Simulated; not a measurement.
# CH4BFSSi at 11 levels of theory: results, times and hardware

CH4BFSSi has 9 atoms, and is taken here as neutral and with spin multiplicity 1. A run at the CCSD(T)/def2-TZVPP level (233 basis functions) needed 81 s, on 4 threads of an Arm Neoverse V1.

Neighbour distances include: Si–S 2.11 Å, Si–F 1.58 Å, C–S 1.95 Å, B–S 2.11 Å. Single points, run with an electronic-structure code. Each one ran with 4 threads of an Arm Neoverse V1.

| Method | Basis | Energy (hartree) | Correlation energy (hartree) | HOMO–LUMO gap (eV) | Dipole (D) | Wall time | Notes |
| --- | --- | --- | --- | --- | --- | --- | --- |
| LDA | def2-TZVPP (233 functions) | −849.21566 | – | 4.84 | – | 1.2 s |  |
| BLYP-D4 | def2-TZVPP (233 functions) | −853.00120 | – | 4.93 | – | 2.1 s |  |
| B97M-V | def2-TZVPP (233 functions) | −852.84001 | – | 5.56 | – | 8.5 s |  |
| r²SCAN-D4 | def2-TZVPP (233 functions) | −852.90376 | – | 5.47 | 2.76 | 4.7 s | also forces |
| BHLYP-D4 | def2-TZVPP (233 functions) | −852.96606 | – | 9.26 | – | 3.0 s |  |
| HSE06-D4 | def2-TZVPP (233 functions) | −852.57908 | – | 6.38 | – | 3.1 s |  |
| PBE0-D4 | def2-TZVPP (233 functions) | −852.60163 | – | 7.17 | – | 2.9 s |  |
| B2PLYP | def2-TZVPP (233 functions) | −852.67132 | – | – | – | 4.9 s | 13 frozen orbitals |
| MP2 | def2-QZVPP (431 functions) | −851.82969 | −0.88108 | – | – | 16 s | 13 frozen orbitals |
| RPA@PBE | def2-TZVPP (233 functions) | −852.19303 | −1.33498 | – | – | 4.2 s | 13 frozen orbitals |
| CCSD(T) | def2-TZVPP (233 functions) | −851.80880 | −0.88807 | – | – | 81 s | 13 frozen orbitals |

With matching settings and hardware, B2PLYP/def2-TZVPP took about 3.9 times as long as LDA/def2-TZVPP, RPA@PBE/def2-TZVPP about 3.4 times and CCSD(T)/def2-TZVPP about 64 times. No ratio to LDA/def2-TZVPP is drawn for r²SCAN-D4/def2-TZVPP or MP2/def2-QZVPP, since the runs differ in settings.

The CCSD(T)/def2-TZVPP run was launched with `dft run in.yaml --threads 4 --pin off --events-out ev --progress --plain --max-ram 10444MiB`.

Times are wall-clock times, each measured once on a host shared with other jobs, which makes it rough. The program was a development build of December 2026, and later builds may differ in speed. Unless noted, its times include a search for a lower state from other starts. Results belong to these settings; their convergence is not shown here.
